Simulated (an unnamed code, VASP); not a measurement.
# How long does r²SCAN take for NaCu3O2?

The system is a crystal of composition NaCu3O2. A relaxation of cell and atoms at the r²SCAN+rVV10 level (12 atoms, 6×6×6 k mesh) took 1.9 min in the unnamed code, on 4 threads of an Arm Neoverse V1.

Starting cell: 12 atoms, space group Ibam, edges of 6.202 Å, angles of 124.1°, 80° and 127.7°, 12.57 Å³ per atom. Relaxation of cell and atoms, computed with the unnamed code. Settings: plane waves to 500 eV with PAW; a 6×6×6 k mesh; no spin polarisation. r²SCAN+rVV10 took 1.9 min on 4 threads of an Arm Neoverse V1. Result: relaxed volume 12.50 Å³/atom, gap 1.20 eV.

The cell is the same as at the start above. Single point with forces and stress, computed with VASP 6.6.1. Settings: plane waves to 600 eV with PAW (Cu, Na_pv, O); a 6×6×6 k mesh; no spin polarisation; PBEsol. Result: gap 0.96 eV, pressure 0.6 GPa, largest force 0.066 eV/Å.

The r²SCAN+rVV10 run was launched with `dft run input.yaml --threads 4 --pin off --max-ram 4608MiB --backend cpu --events-out ev --progress --plain --runs-dir out`.

Each time is the wall time of a single run on a host shared with other jobs, which makes it rough. The times of the unnamed code are those of a development build of December 2026. Gaps are read on the k mesh, which can miss the band edges. The results hold for the settings shown, and need not be converged.
